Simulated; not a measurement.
# The cost of calculations on C2H2BGa

C2H2BGa (SMILES BC#[C][Ga]) has 6 atoms, and is taken here as neutral and with spin multiplicity 3, which need not be its ground state. A run at the PBE0/def2-TZVPD level (183 basis functions) needed 20 s, on 2 threads of an Arm Neoverse V2. Every run below took under a minute.

Neighbour distances: Ga–C 2.04 Å, C–C 1.24 Å, B–C 1.50 Å, B–H 1.21 Å. Single point, run with an electronic-structure code. Settings: def2-TZVPD (183 functions); unrestricted. PBE0 took 20 s on 2 threads of an Arm Neoverse V2. Result: energy −2026.59068 hartree.

Another geometry was used too. Neighbour distances: Ga–C 2.10 Å, C–C 1.23 Å, B–C 1.49 Å, B–H 1.17 Å. Single point, computed with an electronic-structure code. Settings: def2-SVP (84 functions); unrestricted; no search from other starts. r²SCAN-D4 took 2.6 s on 2 threads of an Arm Neoverse V2. Result: energy −2026.54253 hartree.

The PBE0/def2-TZVPD run was launched with `dft run input.yaml --threads 2 --pin off --max-ram 4350MiB --events-out events.jsonl --progress --plain --runs-dir runs`.

Each time is the wall time of a single run on a shared host, where other jobs can slow it. The times of the program are those of a development build of December 2026. Unless noted, its times include a search for a lower state from other starts. Results belong to these settings; their convergence is not shown here.
